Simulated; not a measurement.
# The cost of calculations on C2HFN

C2HFN (SMILES FC1=C=[NH+]1) has 5 atoms, and is taken here with a charge of +1 and with spin multiplicity 1. A run at the r²SCAN-D4/def2-SVP level (61 basis functions) took 2.1 s, on 1 thread of an Intel Xeon at 2.5 GHz (Skylake/Cascade Lake). Every run below took under ten seconds.

Neighbour distances: C–F 1.24 Å, C–N 1.31 to 1.35 Å, C–C 1.43 Å, N–H 1.03 Å. Single points, run with an electronic-structure code. Hardware for each run: 1 thread of an Intel Xeon at 2.5 GHz (Skylake/Cascade Lake).
- r²SCAN-D4 (def2-SVP, 61 functions; no search from other starts): 2.1 s; energy −230.60561 hartree
- HF (STO-3G, 21 functions): 0.29 s; energy −226.73290 hartree

No cost ratio is given, since the runs differ in settings.

The r²SCAN-D4/def2-SVP run was launched with `dft run input.yaml --threads 1 --pin off --max-ram 2610MiB --events-out events.jsonl --progress --plain --runs-dir runs`.

Each time is the wall time of a single run on a host shared with other jobs, which makes it rough. The times of the program are those of a development build of December 2026. Unless noted, its times include a search for a lower state from other starts. Results belong to these settings; their convergence is not shown here.
